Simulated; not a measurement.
# Nb2N2: results and run times by method

Nb2N2 has 4 atoms, and is taken here with a charge of +1 and with spin multiplicity 2. A run at the PBE0-D4/def2-TZVP level (142 basis functions) took 8.5 s, on 4 threads of an Arm Neoverse V1, building on an earlier run. Every run below took under a minute.

Neighbour distances: Nb–Nb 2.69 Å, Nb–N 1.85 Å. Single points, run with an electronic-structure code. Settings: def2-TZVP (142 functions); unrestricted; no search from other starts; core potential; started from an earlier run. Hardware for each run: 4 threads of an Arm Neoverse V1.
- PBE-D4: 3.1 s; energy −223.22075 hartree
- r²SCAN-D4: 16 s; energy −223.28436 hartree
- PBE0-D4: 8.5 s; energy −223.12328 hartree

No ratio to PBE-D4 is drawn for r²SCAN-D4 or PBE0-D4, because of a start from an earlier run. ⟨S²⟩ of the unrestricted determinant reaches 1.67, against 0.75 for a pure spin state.

The PBE0-D4 run was launched with `dft run in.yaml --threads 4 --pin off --events-out ev --progress --plain --max-ram 3916MiB`.

Each time is the wall time of a single run on a shared host, where other jobs can slow it. The times of the program are those of a development build of December 2026. Results belong to these settings; their convergence is not shown here.
